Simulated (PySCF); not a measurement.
# Timings for GdN3H9: TPSS and M06-L

GdN3H9 has 13 atoms, and is taken here with a charge of +2 and with spin multiplicity 1. A run at the M06-L level (118 basis functions) needed 11 s in PySCF, on 2 threads of an Arm Neoverse V2, building on an earlier run. Every run below took under a minute.

Neighbour distances: Gd–N 2.65 Å, N–H 1.03 Å. Single points with forces, computed with PySCF 2.14.0. Settings: Gd lcecp-0-SVP with ECP54, N def2-SVP, H def2-SVP (118 functions); density fitting; 8 f electrons in the core, outside the multiplicity; started from an earlier run. Each one ran with 2 threads of an Arm Neoverse V2.

| Method | Energy (hartree) | HOMO–LUMO gap (eV) | Wall time |
| --- | --- | --- | --- |
| M06-L | −199.02607 | 7.16 | 11 s |
| TPSS | −199.05107 | 6.42 | 10 s |

No cost ratio is given, because of a start from an earlier run.

The M06-L run was launched with `OMP_NUM_THREADS=2 python run.py`.

Each time is the wall time of a single run on a host shared with other jobs, which makes it rough. The results hold for the settings shown, and need not be converged.
